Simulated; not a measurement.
# BaCd at 3 levels of theory: results, times and hardware

The system is a crystal of composition BaCd. A relaxation of cell and atoms at the r²SCAN level (2 atoms, 14×14×14 k mesh) needed 68 s, on 1 thread of an Arm Neoverse V1.

Starting cell: 2 atoms, space group Pm-3m, edges of 4.252 Å, angles of 90°, 38.44 Å³ per atom. Relaxations of cell and atoms, computed with an electronic-structure code. Settings: no spin polarisation.

| Method | Basis | k mesh | Relaxed volume (Å³/atom) | Gap (eV) | Wall time | Hardware |
| --- | --- | --- | --- | --- | --- | --- |
| PBE | PAW, 420 eV | 14×14×14 | 38.67 | none | 78 s | 1 thread, Arm Neoverse N1 |
| PBEsol | PAW, 420 eV | 9×9×9 | 35.58 | none | 9.2 s | 2 threads, Arm Neoverse V1 |
| r²SCAN | PAW, 500 eV | 14×14×14 | 38.21 | none | 68 s | 1 thread, Arm Neoverse V1 |

No ratio to PBE is drawn for r²SCAN, since the runs differ in hardware and settings.

The r²SCAN run was launched with `dft run input.yaml --threads 1 --pin off --max-ram 2560MiB --backend cpu --events-out ev --progress --plain --runs-dir out`.

Each time is the wall time of a single run on a shared host, where other jobs can slow it. The program was a development build of December 2026, and later builds may differ in speed. The results hold for the settings shown, and need not be converged.
